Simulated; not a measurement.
# Ca12O12 at 6 levels of theory: results, times and hardware

Ca12O12 has 24 atoms, and is taken here as neutral and with spin multiplicity 1. A run at the MP2/def2-SVP level (456 basis functions) finished in 4.2 s, on one NVIDIA H100 GPU and 4 threads of an AMD EPYC 7R13 (Zen 3), building on an earlier run. Every run below took under ten seconds.

Neighbour distances: Ca–Ca 3.17 to 3.38 Å, Ca–O 2.11 to 2.42 Å. Single points, computed with an electronic-structure code. Settings: no search from other starts. Each run used one NVIDIA H100 GPU and 4 threads of an AMD EPYC 7R13 (Zen 3).

| Method | Basis | Energy (hartree) | Correlation energy (hartree) | HOMO–LUMO gap (eV) | Wall time | Notes |
| --- | --- | --- | --- | --- | --- | --- |
| PBE-D4 | def2-TZVP (804 functions) | −9032.35842 | – | 2.44 | 5.5 s | density fitting; started from an earlier run; also forces |
| r²SCAN-D4 | def2-TZVP (804 functions) | −9035.09691 | – | 3.03 | 6.0 s | density fitting; started from an earlier run |
| HF | STO-3G (216 functions) | −8926.31662 | – | 7.88 | 1.8 s |  |
| PBE0-D4 | def2-TZVP (804 functions) | −9032.79364 | – | 4.17 | 6.0 s | density fitting; started from an earlier run |
| r²SCANh-D4 | def2-TZVP (804 functions) | −9034.99942 | – | 3.65 | 5.5 s | density fitting; started from an earlier run |
| MP2 | def2-SVP (456 functions) | −9023.32427 | −4.02153 | – | 4.2 s | 72 frozen orbitals; started from an earlier run |

No ratio to PBE-D4/def2-TZVP is drawn for the higher levels, since the runs differ in settings.

The MP2/def2-SVP run was launched with `dft run in.yaml --threads 4 --pin off --events-out ev --progress --plain --max-ram 46080MiB --backend cuda --devices 0, --max-vram 37GiB`.

Each time is the wall time of a single run on a host shared with other jobs, which makes it rough. Other jobs may have used the GPU too. The times of the program are those of a development build of December 2026. The results hold for the settings shown, and need not be converged.
